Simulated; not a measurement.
Timings for C5H5FO2S: r²SCAN, CCSD(T) and more

C5H5FO2S (SMILES CC(=S)C1(F)OC=C1O) has 14 atoms, and is taken here as neutral and with spin multiplicity 1. A run at the CCSD(T)/def2-SVP level (155 basis functions) took 3.1 min, on 2 threads of an Intel Xeon at 2.5 GHz (Skylake/Cascade Lake).

Neighbour distances include: C–S 1.63 Å, C–F 1.35 Å, C–O 1.33 to 1.43 Å, C–C 1.34 to 1.51 Å. Single points, run with an electronic-structure code. Each one ran with 2 threads of an Intel Xeon at 2.5 GHz (Skylake/Cascade Lake).

Method   Basis                       Energy (hartree)  Correlation energy (hartree)  Wall time  Notes
MP2      def2-TZVPP (360 functions)  −840.70954        −1.68202                      67 s       13 frozen orbitals
CCSD(T)  def2-SVP (155 functions)    −839.80112        −1.43506                      3.1 min    13 frozen orbitals

No ratio is drawn from the two times, since the runs differ in settings.

Another geometry was used too. Neighbour distances include: C–S 1.62 Å, C–F 1.36 Å, C–O 1.34 to 1.43 Å, C–C 1.33 to 1.53 Å. Single point, computed with an electronic-structure code. Settings: def2-SVP (155 functions); no search from other starts. r²SCAN-D4 took 6.9 s on 2 threads of an Intel Xeon at 2.5 GHz (Skylake/Cascade Lake). Result: energy −841.21000 hartree, HOMO–LUMO gap 2.05 eV.

The CCSD(T)/def2-SVP run was launched with:
    dft run input.yaml --threads 2 --pin off --max-ram 5220MiB --events-out events.jsonl --progress --plain --runs-dir runs

Times are wall-clock times, each measured once on a shared host, where other jobs can slow it. The program was a development build of December 2026, and later builds may differ in speed. Unless noted, its times include a search for a lower state from other starts. The results hold for the settings shown, and need not be converged.
